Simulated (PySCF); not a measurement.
# What HF and M06-L cost for C3H2N3NdO

C3H2N3NdO has 10 atoms, and is taken here with a charge of +1 and with spin multiplicity 1. A run at the M06-L level (138 basis functions) finished in 47 s in PySCF, on 4 threads of an Intel Xeon at 2.5 GHz (Skylake/Cascade Lake), building on an earlier run. Every run below took under a minute.

Neighbour distances: Nd–O 2.33 Å, Nd–C 2.26 Å, C–N 1.17 Å, O–H 0.98 Å. Single points with forces, computed with PySCF 2.14.0. Settings: Nd lcecp-2-SVP with ECP48, C def2-SVP, N def2-SVP, O def2-SVP, H def2-SVP (138 functions); density fitting; 2 f electrons in the core, outside the multiplicity; started from an earlier run. Each run used 4 threads of an Intel Xeon at 2.5 GHz (Skylake/Cascade Lake).

| Method | Energy (hartree) | HOMO–LUMO gap (eV) | Wall time |
| --- | --- | --- | --- |
| M06-L | −394.35137 | 3.39 | 47 s |
| HF | −391.90108 | 11.43 | 13 s |

No cost ratio is given, because of a start from an earlier run.

The M06-L run was launched with `OMP_NUM_THREADS=4 python run.py`.

Each time is the wall time of a single run on a host shared with other jobs, which makes it rough. Results belong to these settings; their convergence is not shown here.
